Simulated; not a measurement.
# Timings for InGaN2: PBE, HSE06 and more

The system is a crystal of composition InGaN2. A run at the HSE06 level (8 atoms, 4×4×4 k mesh) took 50 s, on 4 threads of an Intel Xeon 6975P-C (Granite Rapids).

Cell: 8 atoms, space group I-42d, edges of 5.771 Å, angles of 131.2°, 131.2° and 71.5°, 13.32 Å³ per atom. Single points with forces, stress and bands on a path, run with an electronic-structure code. Settings: no spin polarisation. Each one ran with 4 threads of an Intel Xeon 6975P-C (Granite Rapids).
- PBE (plane waves to 420 eV with PAW; 8×8×8 mesh): 5.7 s; gap 0.45 eV, pressure 4.9 GPa, largest force 0.038 eV/Å
- r²SCAN (plane waves to 500 eV with PAW; 8×8×8 mesh): 7.0 s; gap 0.77 eV, pressure 0.0 GPa, largest force 0.001 eV/Å
- HSE06 (plane waves to 420 eV with PAW; 4×4×4 mesh): 50 s; gap 1.50 eV, pressure −0.8 GPa, largest force 0.147 eV/Å
- PBE0 (plane waves to 420 eV with PAW; 4×4×4 mesh): 51 s; gap 2.15 eV, pressure −1.0 GPa, largest force 0.149 eV/Å

No ratio to PBE is drawn for r²SCAN, HSE06 or PBE0, since the runs differ in settings.

Starting cell: 8 atoms, space group I-42d, edges of 5.837 Å, angles of 131.3°, 131.3° and 71.4°, 13.75 Å³ per atom. Relaxation of cell and atoms, run with an electronic-structure code. Settings: plane waves to 500 eV with PAW; a 6×6×6 k mesh; no spin polarisation. r²SCAN took 14 s on 4 threads of an Intel Xeon 6975P-C (Granite Rapids). Result: relaxed volume 13.32 Å³/atom, gap 0.77 eV.

The HSE06 run was launched with `dft run input.yaml --threads 4 --pin off --max-ram 6451MiB --backend cpu --events-out ev --progress --plain --runs-dir out`.

Each time is the wall time of a single run on a host shared with other jobs, which makes it rough. The program was a development build of December 2026, and later builds may differ in speed. Gaps are read on the k mesh, which can miss the band edges. Results belong to these settings; their convergence is not shown here.
